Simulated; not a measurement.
# CH9NO2Si2 at 8 levels of theory: results, times and hardware

CH9NO2Si2 (SMILES CO[SiH](N)O[SiH3]) has 15 atoms, and is taken here as neutral and with spin multiplicity 1. A run at the CCSD(T)/def2-TZVPP level (334 basis functions) took 9.6 s, on one NVIDIA H100 GPU and 2 threads of an AMD EPYC 7R13 (Zen 3). Every run below took under ten seconds.

Neighbour distances include: Si–O 1.63 Å, Si–N 1.70 Å, C–O 1.41 Å, Si–H 1.48 to 1.49 Å. Single points, run with an electronic-structure code. Each run used one NVIDIA H100 GPU and 2 threads of an AMD EPYC 7R13 (Zen 3).

| Method | Basis | Energy (hartree) | Correlation energy (hartree) | HOMO–LUMO gap (eV) | Dipole (D) | Wall time | Notes |
| --- | --- | --- | --- | --- | --- | --- | --- |
| PBE-D4 | def2-TZVPP (334 functions) | −827.40820 | – | 5.64 | 1.64 | 3.4 s | also forces |
| r²SCAN-D4 | def2-TZVPP (334 functions) | −827.81800 | – | 6.39 | 1.66 | 4.4 s | also forces |
| B3LYP-D4 | def2-TZVPP (334 functions) | −828.06914 | – | 7.47 | 1.60 | 4.8 s | also forces |
| PBE0-D4 | def2-TZVPP (334 functions) | −827.48223 | – | 7.95 | – | 3.5 s |  |
| ωB97X-V | def2-TZVPP (334 functions) | −827.82868 | – | 12.43 | – | 4.0 s |  |
| B2PLYP | def2-TZVPP (334 functions) | −827.58126 | – | – | – | 3.3 s | 14 frozen orbitals |
| MP2 | def2-QZVPP (638 functions) | −826.68202 | −1.18677 | – | – | 6.0 s | 14 frozen orbitals |
| CCSD(T) | def2-TZVPP (334 functions) | −826.65935 | −1.19595 | – | – | 9.6 s | 14 frozen orbitals |

No ratio to PBE-D4/def2-TZVPP is drawn for the higher levels, because of different settings or a GPU on a shared host.

The CCSD(T)/def2-TZVPP run was launched with `dft run in.yaml --threads 2 --pin off --events-out ev --progress --plain --max-ram 22528MiB --backend cuda --devices 0, --max-vram 18GiB`.

Each time is the wall time of a single run on a shared host, where other jobs can slow it. Other jobs may have used the GPU too. The times of the program are those of a development build of December 2026. Unless noted, its times include a search for a lower state from other starts. The results hold for the settings shown, and need not be converged.
